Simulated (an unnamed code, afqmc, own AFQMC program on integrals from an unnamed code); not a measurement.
# GeSiH3 at 13 levels of theory: results, times and hardware

GeSiH3 has 5 atoms, and is taken here with a charge of +1 and with spin multiplicity 1. A run at the CCSDT(Q)/cc-pVTZ level (119 basis functions) finished in 7.5 s in the unnamed code, on one NVIDIA H100 GPU and 2 threads of an AMD EPYC 7R13 (Zen 3).

Neighbour distances: Ge–Si 2.44 Å, Si–H 1.49 to 1.50 Å. Single points, computed with the unnamed code.

| Method | Basis | Energy (hartree) | Correlation energy (hartree) | Wall time | Hardware | Notes |
| --- | --- | --- | --- | --- | --- | --- |
| PBE | cc-pVTZ (119 functions) | −2367.53216 | – | 6.5 s | 1 thread, AMD EPYC 7R13 (Zen 3) | unrestricted |
| revPBE | cc-pVTZ (119 functions) | −2367.78787 | – | 6.0 s | 1 thread, AMD EPYC 7R13 (Zen 3) | unrestricted |
| r²SCAN | cc-pVTZ (119 functions) | −2367.95347 | – | 26 s | 1 thread, AMD EPYC 7R13 (Zen 3) | unrestricted; also forces |
| HF | cc-pVTZ (119 functions) | −2365.78739 | – | 15 s | 1 thread, AMD EPYC 7R13 (Zen 3) | unrestricted |
| B3LYP | cc-pVTZ (119 functions) | −2368.07473 | – | 5.0 s | 1 thread, AMD EPYC 7R13 (Zen 3) | unrestricted |
| PBE0 | cc-pVTZ (119 functions) | −2367.61210 | – | 11 s | 1 thread, AMD EPYC 7R13 (Zen 3) | unrestricted; also forces |
| ωB97M-V | cc-pVTZ (119 functions) | −2367.85749 | – | 36 s | 1 thread, AMD EPYC 7R13 (Zen 3) | unrestricted; also forces |
| B2PLYP | cc-pVTZ (119 functions) | −2367.46668 | – | 13 s | 1 thread, AMD EPYC 7R13 (Zen 3) | 19 frozen orbitals; unrestricted |
| MP2 | STO-3G (30 functions) | −2338.91883 | −0.06599 | 0.90 s | 1 thread, Arm Neoverse V2 | no frozen orbitals; unrestricted |
| RPA@PBE | cc-pVTZ (119 functions) | −2366.15020 | −0.40679 | 12 s | 1 thread, AMD EPYC 7R13 (Zen 3) | 19 frozen orbitals; unrestricted |
| CCSD(T) | cc-pVTZ (119 functions) | −2366.01938 | −0.23196 | 28 s | 1 × NVIDIA H100 + 2 threads, AMD EPYC 7R13 (Zen 3) | 19 frozen orbitals; unrestricted; also forces |
| CCSDT(Q) | cc-pVTZ (119 functions) | −2366.02116 | −0.23537 | 7.5 s | 1 × NVIDIA H100 + 2 threads, AMD EPYC 7R13 (Zen 3) | 19 frozen orbitals |

No ratio to PBE/cc-pVTZ is drawn for the higher levels, because of different hardware or settings or searches for a lower state. ⟨S²⟩ of the unrestricted determinant reaches 0.32, against 0.00 for a pure spin state. The T1 diagnostic reaches 0.082, so coupled cluster is less dependable here than usual.

The geometry is the same as above. Single point, run with afqmc (an in-house AFQMC program). Settings: cc-pVDZ (60 functions); unrestricted; 10 correlated electrons; integrals made beforehand. AFQMC/CISD (phaseless, with the CISD trial state; statistical error 0.37 millihartree) result: energy −2365.89994 hartree.

The CCSDT(Q)/cc-pVTZ run was launched with `dft run in.yaml --threads 2 --pin off --events-out ev --progress --plain --max-ram 16896MiB --backend cuda --devices 0, --max-vram 18GiB`.

Each time is the wall time of a single run on a host shared with other jobs, which makes it rough. Other jobs may have used the GPU too. The times of the unnamed code are those of a development build of December 2026. Unless noted, its times include a search for a lower state from other starts. The results hold for the settings shown, and need not be converged.
